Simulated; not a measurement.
Timings for AlPNH5: PBE, MP2 and more

AlPNH5 has 8 atoms, and is taken here with a charge of +1 and with spin multiplicity 2. A run at the MP2/def2-QZVPP level (347 basis functions) finished in 29 s, on 2 threads of an Arm Neoverse V2. Every run below took under a minute.

Neighbour distances include: Al–P 2.31 Å, P–N 1.71 Å, P–H 1.43 Å, Al–H 1.59 Å. Single points, run with an electronic-structure code. Settings: unrestricted. Hardware for each run: 2 threads of an Arm Neoverse V2.

Method     Basis                       Energy (hartree)  Correlation energy (hartree)  Wall time  Notes
PBE-D4     def2-TZVPP (185 functions)  −640.89081        –                             6.5 s
r²SCAN-D4  def2-TZVPP (185 functions)  −641.16800        –                             16 s
B3LYP-D4   def2-TZVPP (185 functions)  −641.30816        –                             8.5 s
PBE0-D4    def2-TZVPP (185 functions)  −640.94562        –                             8.5 s
ωB97M-V    def2-TZVPP (185 functions)  −641.17766        –                             42 s
B2PLYP     def2-TZVPP (185 functions)  −640.96309        –                             9.5 s      11 frozen orbitals
MP2        def2-TZVPP (185 functions)  −640.18125        −0.41178                      4.9 s      11 frozen orbitals
MP2        def2-QZVPP (347 functions)  −640.23269        −0.44298                      29 s       11 frozen orbitals

No ratio to PBE-D4/def2-TZVPP is drawn for the higher levels, because of different settings or searches for a lower state.

The MP2/def2-QZVPP run was launched with:
    dft run in.yaml --threads 2 --pin off --events-out ev --progress --plain --max-ram 4352MiB

Times are wall-clock times, each measured once on a host shared with other jobs, which makes it rough. The times of the program are those of a development build of December 2026. Unless noted, its times include a search for a lower state from other starts. The results hold for the settings shown, and need not be converged.
